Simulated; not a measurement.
# C2H3Si: results and run times by method

C2H3Si has 6 atoms, and is taken here with a charge of −1 and with spin multiplicity 1. A run at the CCSD(T)/def2-TZVPPD level (173 basis functions) finished in 16 s, on 2 threads of an Arm Neoverse V2. Every run below took under a minute.

Neighbour distances: Si–C 1.79 to 1.91 Å, C–C 1.34 Å, Si–H 1.50 Å, C–H 1.09 Å. Single points, run with an electronic-structure code. Settings: def2-TZVPPD (173 functions). Hardware for each run: 2 threads of an Arm Neoverse V2.
- PBE-D4: 1.4 s; energy −367.19966 hartree
- r²SCAN-D4: 3.0 s; energy −367.37331 hartree
- B3LYP-D4: 2.1 s; energy −367.47920 hartree
- PBE0-D4: 1.8 s; energy −367.22869 hartree, HOMO–LUMO gap 3.90 eV
- ωB97M-V: 6.5 s; energy −367.38965 hartree
- CCSD(T) (7 frozen orbitals): 16 s; energy −366.82509 hartree, correlation energy −0.50434 hartree

With matching settings and hardware, r²SCAN-D4 took about 2.1 times as long as PBE-D4, ωB97M-V about 4.7 times and CCSD(T) about 11 times. The highest filled level lies above zero in at least one run, where the extra charge is then held only by the finite basis.

The CCSD(T) run was launched with `dft run in.yaml --threads 2 --pin off --events-out ev --progress --plain --max-ram 4352MiB`.

Each time is the wall time of a single run on a host shared with other jobs, which makes it rough. The program was a development build of December 2026, and later builds may differ in speed. Unless noted, its times include a search for a lower state from other starts. Results belong to these settings; their convergence is not shown here.
